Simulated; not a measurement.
# How long does CCSD(T) take for C3H6FI?

C3H6FI (SMILES CC(C)(F)I) has 11 atoms, and is taken here as neutral and with spin multiplicity 1. A run at the CCSD(T)/def2-SVP level (112 basis functions) finished in 27 s, on 2 threads of an Arm Neoverse V1. Every run below took under a minute.

Neighbour distances: C–I 2.22 Å, C–F 1.36 Å, C–C 1.51 Å, C–H 1.10 Å. Single points, computed with an electronic-structure code. Settings: core potential. Hardware for each run: 2 threads of an Arm Neoverse V1.
- PBE0 (def2-SVPD, 166 functions; also forces): 8.1 s; energy −515.10494 hartree, HOMO–LUMO gap 6.06 eV, dipole 2.47 D
- MP2 (def2-TZVPP, 258 functions; 8 frozen orbitals): 10 s; energy −514.55669 hartree, correlation energy −1.27336 hartree
- CCSD(T) (def2-SVP, 112 functions; 8 frozen orbitals): 27 s; energy −513.82092 hartree, correlation energy −0.80355 hartree

No ratio to PBE0/def2-SVPD is drawn for MP2/def2-TZVPP or CCSD(T)/def2-SVP, since the runs differ in settings.

Another geometry was used too. Neighbour distances: C–I 2.21 Å, C–F 1.37 Å, C–C 1.51 Å, C–H 1.09 Å. Single point, run with an electronic-structure code. Settings: def2-SVP (112 functions); no search from other starts; core potential. r²SCAN-D4 took 2.5 s on 2 threads of an Arm Neoverse V1. Result: energy −515.31279 hartree.

The CCSD(T)/def2-SVP run was launched with `dft run input.yaml --threads 2 --pin off --max-ram 4350MiB --events-out events.jsonl --progress --plain --runs-dir runs`.

Times are wall-clock times, each measured once on a host shared with other jobs, which makes it rough. The program was a development build of December 2026, and later builds may differ in speed. Unless noted, its times include a search for a lower state from other starts. Results belong to these settings; their convergence is not shown here.
